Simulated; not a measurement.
What r²SCAN and PBE0 cost for CH3AlFO2

CH3AlFO2 (SMILES [CH2+][O][Al]([OH])[F]) has 8 atoms, and is taken here with a charge of +1 and with spin multiplicity 3, which need not be its ground state. A run at the PBE0/def2-TZVPD level (227 basis functions) needed 11 s, on 2 threads of an Arm Neoverse V1.

Neighbour distances include: Al–F 1.63 Å, Al–O 1.65 to 1.83 Å, C–O 1.23 Å, O–H 0.96 Å. Single point, computed with an electronic-structure code. Settings: def2-TZVPD (227 functions); unrestricted. PBE0 took 11 s on 2 threads of an Arm Neoverse V1. Result: energy −532.06385 hartree.

Another geometry was used too. Neighbour distances include: Al–F 1.62 Å, Al–O 1.61 to 1.78 Å, C–O 1.22 Å, O–H 0.95 Å. Single point, run with an electronic-structure code. Settings: def2-SVP (89 functions); unrestricted; no search from other starts. r²SCAN-D4 took 2.8 s on 2 threads of an Arm Neoverse V1. Result: energy −531.88235 hartree.

The PBE0/def2-TZVPD run was launched with:
    dft run input.yaml --threads 2 --pin off --max-ram 4350MiB --events-out events.jsonl --progress --plain --runs-dir runs

Each time is the wall time of a single run on a shared host, where other jobs can slow it. The times of the program are those of a development build of December 2026. Unless noted, its times include a search for a lower state from other starts. The results hold for the settings shown, and need not be converged.
